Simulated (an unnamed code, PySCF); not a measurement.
# Timings for C3H6F2O: CCSD(T) and more

C3H6F2O (SMILES COC(F)CF) has 12 atoms, and is taken here as neutral and with spin multiplicity 1. A run at the CCSD(T)/def2-TZVPP level (270 basis functions) needed 6.3 min in the unnamed code, on 4 threads of an Arm Neoverse V1.

Neighbour distances: C–F 1.37 to 1.38 Å, C–O 1.37 to 1.41 Å, C–C 1.51 Å, C–H 1.09 to 1.10 Å. Single points, run with the unnamed code. Each run used 4 threads of an Arm Neoverse V1.

| Method | Basis | Energy (hartree) | Correlation energy (hartree) | HOMO–LUMO gap (eV) | Dipole (D) | Wall time | Notes |
| --- | --- | --- | --- | --- | --- | --- | --- |
| LDA | def2-TZVPP (270 functions) | −390.08695 | – | 7.35 | – | 1.4 s |  |
| BLYP-D4 | def2-TZVPP (270 functions) | −392.91704 | – | 7.45 | – | 2.2 s |  |
| B97M-V | def2-TZVPP (270 functions) | −392.89497 | – | 8.24 | – | 9.5 s |  |
| r²SCAN-D4 | def2-TZVPP (270 functions) | −392.80088 | – | 8.37 | 2.49 | 4.9 s | also forces |
| HSE06-D4 | def2-TZVPP (270 functions) | −392.56457 | – | 9.27 | – | 3.3 s |  |
| LC-ωPBE | def2-TZVPP (270 functions) | −392.76978 | – | 14.98 | – | 2.8 s |  |
| PBE0-D4 | def2-TZVPP (270 functions) | −392.58330 | – | 10.06 | – | 3.2 s |  |
| PBE-QIDH | def2-TZVPP (270 functions) | −392.52694 | – | – | – | 6.5 s | 6 frozen orbitals |
| MP2 | def2-QZVPP (522 functions) | −392.34897 | −1.34147 | – | – | 44 s | 6 frozen orbitals |
| RPA@PBE | def2-TZVPP (270 functions) | −392.86442 | −1.94549 | – | – | 7.0 s | 6 frozen orbitals |
| CCSD(T) | def2-TZVPP (270 functions) | −392.30724 | −1.31736 | – | – | 6.3 min | 6 frozen orbitals |

With matching settings and hardware, PBE-QIDH/def2-TZVPP took about 4.8 times as long as LDA/def2-TZVPP, RPA@PBE/def2-TZVPP about 5.2 times and CCSD(T)/def2-TZVPP about 280 times. No ratio to LDA/def2-TZVPP is drawn for r²SCAN-D4/def2-TZVPP or MP2/def2-QZVPP, since the runs differ in settings.

Another geometry was used too. Neighbour distances: C–F 1.36 to 1.38 Å, C–O 1.36 to 1.41 Å, C–C 1.51 Å, C–H 1.10 to 1.11 Å. NMR calculations, run with PySCF 2.14.0 (with in-house routines). Settings: pcSseg-2 (300 functions); density fitting. Each run used 1 thread of an Arm Neoverse V2.

| Method | Mean C shielding (ppm) | Mean H shielding (ppm) | HOMO–LUMO gap (eV) |
| --- | --- | --- | --- |
| PBE | 90.2 | 27.05 | 7.07 |
| B3LYP | 91.7 | 27.33 | 8.84 |

The CCSD(T)/def2-TZVPP run was launched with `dft run in.yaml --threads 4 --pin off --events-out ev --progress --plain --max-ram 10444MiB`.

Each time is the wall time of a single run on a host shared with other jobs, which makes it rough. The times of the unnamed code are those of a development build of December 2026. Unless noted, its times include a search for a lower state from other starts. Results belong to these settings; their convergence is not shown here.
